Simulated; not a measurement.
# How long does CCSD(T) take for CH5Al2Cl?

CH5Al2Cl (SMILES [CH3][AlH][AlH][Cl]) has 9 atoms, and is taken here as neutral and with spin multiplicity 1. A run at the CCSD(T)/def2-SVP level (93 basis functions) took 3.3 s, on 1 thread of an Intel Xeon 6975P-C (Granite Rapids). Every run below took under ten seconds.

Neighbour distances include: Al–Cl 2.13 Å, Al–Al 2.58 Å, Al–C 1.96 Å, Al–H 1.59 to 1.60 Å. Single points, run with an electronic-structure code. Each run used 1 thread of an Intel Xeon 6975P-C (Granite Rapids).
- MP2 (def2-TZVPP, 227 functions; 16 frozen orbitals): 4.8 s; energy −984.73771 hartree, correlation energy −0.51761 hartree
- CCSD(T) (def2-SVP, 93 functions; 16 frozen orbitals): 3.3 s; energy −984.31105 hartree, correlation energy −0.46306 hartree

No cost ratio is given, since the runs differ in settings.

Another geometry was used too. Neighbour distances include: Al–Cl 2.03 Å, Al–Al 2.51 Å, Al–C 2.00 Å, Al–H 1.59 to 1.61 Å. Single point, computed with an electronic-structure code. Settings: def2-SVP (93 functions); no search from other starts. r²SCAN-D4 took 1.4 s on 1 thread of an Intel Xeon 6975P-C (Granite Rapids). Result: energy −985.76034 hartree, HOMO–LUMO gap 2.50 eV.

The CCSD(T)/def2-SVP run was launched with `dft run input.yaml --threads 1 --pin off --max-ram 2610MiB --events-out events.jsonl --progress --plain --runs-dir runs`.

Each time is the wall time of a single run on a shared host, where other jobs can slow it. The times of the program are those of a development build of December 2026. Unless noted, its times include a search for a lower state from other starts. The results hold for the settings shown, and need not be converged.
